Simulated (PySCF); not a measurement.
# How long does M06-L take for SmH4S4?

SmH4S4 has 9 atoms, and is taken here with a charge of −1 and with spin multiplicity 1. A run at the M06-L level (125 basis functions) finished in 13 s in PySCF, on 2 threads of an Arm Neoverse V1, building on an earlier run. Every run below took under a minute.

Neighbour distances: Sm–S 2.70 Å, S–H 1.36 Å. Single points with forces, computed with PySCF 2.14.0. Settings: Sm lcecp-1-SVP with ECP51, S def2-SVP, H def2-SVP (125 functions); density fitting; 5 f electrons in the core, outside the multiplicity; started from an earlier run. Each one ran with 2 threads of an Arm Neoverse V1.
- M06-L: 13 s; energy −1629.71242 hartree, HOMO–LUMO gap 4.79 eV
- TPSS: 13 s; energy −1629.79664 hartree, HOMO–LUMO gap 4.43 eV

No ratio is drawn from the two times, because of a start from an earlier run.

The M06-L run was launched with `OMP_NUM_THREADS=2 python run.py`.

Each time is the wall time of a single run on a shared host, where other jobs can slow it. Results belong to these settings; their convergence is not shown here.
